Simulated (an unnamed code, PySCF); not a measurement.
# How long does PBE0 take for C6H6F2?

C6H6F2 (SMILES CC1C(F)=CC1=CF) has 14 atoms, and is taken here as neutral and with spin multiplicity 1. An NMR calculation at the PBE0/pcSseg-1 level (166 basis functions) finished in 18 s in PySCF, on 1 thread of an Arm Neoverse V2.

Neighbour distances: C–F 1.33 to 1.35 Å, C–C 1.32 to 1.53 Å, C–H 1.07 to 1.09 Å. Single points, run with the unnamed code. Each run used 4 threads of an Arm Neoverse V1.
- r²SCAN-D4 (def2-SVP, 142 functions; no search from other starts): energy −431.30067 hartree
- HF (STO-3G, 46 functions): energy −423.90349 hartree

Neighbour distances: C–F 1.33 to 1.35 Å, C–C 1.32 to 1.53 Å, C–H 1.07 to 1.09 Å. NMR calculation with field gradients, computed with PySCF 2.14.0 (with in-house routines). Settings: pcSseg-1 (166 functions); density fitting. PBE0 took 18 s on 1 thread of an Arm Neoverse V2. Result: mean C shielding 82.1 ppm, mean H shielding 28.38 ppm, HOMO–LUMO gap 6.18 eV.

The r²SCAN-D4/def2-SVP run was launched with `dft run input.yaml --threads 4 --pin off --max-ram 7830MiB --events-out events.jsonl --progress --plain --runs-dir runs`.

Times are wall-clock times, each measured once on a shared host, where other jobs can slow it. The unnamed code was a development build of December 2026. The results hold for the settings shown, and need not be converged.
